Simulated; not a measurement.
# CBF2S at 3 levels of theory: results, times and hardware

CBF2S (SMILES F[B-]1(F)[C-]=[S+]1) has 5 atoms, and is taken here with a charge of −1 and with spin multiplicity 1. A run at the CCSD(T)/def2-SVPD level (113 basis functions) finished in 11 s, on 2 threads of an Arm Neoverse V1. Every run below took under a minute.

Neighbour distances: C–S 1.73 Å, B–S 2.05 Å, B–F 1.39 Å, B–C 1.55 Å. Single points, run with an electronic-structure code. Each run used 2 threads of an Arm Neoverse V1.
- MP2 (def2-TZVPPD, 205 functions; 9 frozen orbitals): 4.8 s; energy −660.08290 hartree, correlation energy −0.92478 hartree
- CCSD(T) (def2-SVPD, 113 functions; 9 frozen orbitals): 11 s; energy −659.50356 hartree, correlation energy −0.78929 hartree

No cost ratio is given, since the runs differ in settings.

Another geometry was used too. Neighbour distances: C–S 1.71 Å, B–S 2.00 Å, B–F 1.39 Å, B–C 1.57 Å. Single point, run with an electronic-structure code. Settings: def2-SVPD (113 functions); no search from other starts. r²SCAN-D4 took 1.6 s on 2 threads of an Arm Neoverse V1. Result: energy −660.47211 hartree.

The CCSD(T)/def2-SVPD run was launched with `dft run input.yaml --threads 2 --pin off --max-ram 4350MiB --events-out events.jsonl --progress --plain --runs-dir runs`.

Times are wall-clock times, each measured once on a shared host, where other jobs can slow it. The program was a development build of December 2026, and later builds may differ in speed. Unless noted, its times include a search for a lower state from other starts. The results hold for the settings shown, and need not be converged.
